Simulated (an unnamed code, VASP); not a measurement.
# How long does G₀W₀@PBE take for ScAlN2?

The system is a crystal of composition ScAlN2. A run at the G₀W₀@PBE level (4 atoms, 6×6×6 k mesh) finished in 28 min in the unnamed code, on 2 threads of an Intel Xeon at 2.5 GHz (Skylake/Cascade Lake).

Cell: 4 atoms, space group R-3m, edges of 5.219 Å, angles of 33.8°, 9.82 Å³ per atom. Single points, computed with the unnamed code. Settings: no spin polarisation.

| Method | Basis | k mesh | Gap (eV) | Pressure (GPa) | Largest force (eV/Å) | Correlation energy (eV/atom) | Wall time | Hardware | Notes |
| --- | --- | --- | --- | --- | --- | --- | --- | --- | --- |
| PBE | PAW, 420 eV | 10×10×10 | 0.76 | 3.6 | 0.053 | – | 3.3 s | 2 threads, Arm Neoverse V1 | also forces, stress and bands on a path |
| r²SCAN | PAW, 500 eV | 8×8×8 | 1.18 | 0.0 | 0.000 | – | 3.5 s | 2 threads, Arm Neoverse V1 | also forces and stress |
| HSE06 | PAW, 420 eV | 6×6×6 | 1.90 | −1.6 | 0.113 | – | 43 s | 4 threads, Arm Neoverse V2 | also forces, stress and bands on a path |
| PBE0 | PAW, 420 eV | 6×6×6 | 2.60 | −1.6 | 0.121 | – | 94 s | 2 threads, Arm Neoverse V2 | also forces, stress and bands on a path |
| RPA@PBE | norm-conserving potentials, 1240 eV | 4×4×4 | – | – | – | −10.887 | 3.4 min | 1 × NVIDIA H100 + 2 threads, AMD EPYC 7R13 (Zen 3) | response to 234 eV, extrapolated; also fields on a grid |
| G₀W₀@HSE06 | PAW, 420 eV | 6×6×6 | 2.28 | – | – | – | 15 min | 2 threads, Intel Xeon at 2.5 GHz (Skylake/Cascade Lake) | 147 empty bands; screening to 140 eV; contour deformation |
| G₀W₀@LDA | PAW, 420 eV | 6×6×6 | 1.94 | – | – | – | 9.3 min | 2 threads, Intel Xeon at 2.5 GHz (Skylake/Cascade Lake) | 147 empty bands; screening to 140 eV; contour deformation |
| G₀W₀@PBE | PAW, 420 eV | 6×6×6 | 2.02 | – | – | – | 28 min | 2 threads, Intel Xeon at 2.5 GHz (Skylake/Cascade Lake) | 271 empty bands; screening to 210 eV; contour deformation |

No ratio to PBE is drawn for the higher levels, since the runs differ in hardware or settings. The 2.28 eV of G₀W₀@HSE06 is a quasiparticle gap; its starting point has 1.90 eV.

The cell is the same as above. Single points, computed with VASP 6.6.1. Settings: no spin polarisation.

| Method | Basis | k mesh | Gap (eV) | Pressure (GPa) | Largest force (eV/Å) | Notes |
| --- | --- | --- | --- | --- | --- | --- |
| PBE | PAW (Al, N, Sc_sv), 520 eV | 10×10×10 | 0.74 | 4.3 | 0.023 | also forces, stress and fields on a grid |
| r²SCAN | PAW (Al, N, Sc_sv), 520 eV | 10×10×10 | 1.18 | 0.9 | 0.123 | also forces, stress and fields on a grid |
| HSE06 | PAW (Al, N, Sc_sv), 520 eV | 4×4×4 | 1.88 | −0.5 | 0.037 | also forces, stress and fields on a grid |
| G₀W₀@PBE | PAW (Al_GW, N_GW, Sc_sv_GW), 500 eV | 4×4×4 | 1.86 | – | – | 175 bands; screening to 150 eV; PRECFOCK = Fast |

From PBE to r²SCAN the gap goes from 0.74 to 1.18 eV. The 1.86 eV of G₀W₀@PBE is a quasiparticle gap; its starting point has 0.74 eV.

Starting cell: 4 atoms, space group R-3m, edges of 5.242 Å, angles of 33.9°, 9.98 Å³ per atom. Relaxation of cell and atoms, computed with VASP 6.6.1. Settings: plane waves to 660 eV with PAW (Al, N, Sc_sv); an 8×8×8 k mesh; no spin polarisation. r²SCAN result: relaxed volume 9.85 Å³/atom, gap 1.15 eV.

The G₀W₀@PBE (unnamed code) run was launched with `dft run input.yaml --threads 2 --pin off --max-ram 3686MiB --backend cpu --events-out ev --progress --plain --runs-dir out`.

Each time is the wall time of a single run on a shared host, where other jobs can slow it. Other jobs may have used the GPU too. The unnamed code was a development build of December 2026, and later builds may differ in speed. Gaps are read on the k mesh, which can miss the band edges. The results hold for the settings shown, and need not be converged.
